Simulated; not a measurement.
# Timings for C2H9NSSi2: HF and r²SCAN

C2H9NSSi2 (SMILES C=C[SiH2]N([SiH3])S) has 15 atoms, and is taken here as neutral and with spin multiplicity 1. A run at the r²SCAN-D4/def2-SVP level (141 basis functions) took 2.0 s, on 2 threads of an Intel Xeon 6975P-C (Granite Rapids). Every run below took under ten seconds.

Neighbour distances include: N–S 1.72 Å, Si–N 1.74 to 1.75 Å, Si–C 1.88 Å, C–C 1.32 Å. Single points, run with an electronic-structure code. Hardware for each run: 2 threads of an Intel Xeon 6975P-C (Granite Rapids).

| Method | Basis | Energy (hartree) | HOMO–LUMO gap (eV) | Wall time | Notes |
| --- | --- | --- | --- | --- | --- |
| r²SCAN-D4 | def2-SVP (141 functions) | −1112.97280 | 4.82 | 2.0 s | no search from other starts |
| HF | STO-3G (51 functions) | −1098.15364 | – | 0.22 s |  |

No ratio is drawn from the two times, since the runs differ in settings.

The r²SCAN-D4/def2-SVP run was launched with `dft run input.yaml --threads 2 --pin off --max-ram 5220MiB --events-out events.jsonl --progress --plain --runs-dir runs`.

Each time is the wall time of a single run on a shared host, where other jobs can slow it. The program was a development build of December 2026, and later builds may differ in speed. Unless noted, its times include a search for a lower state from other starts. Results belong to these settings; their convergence is not shown here.
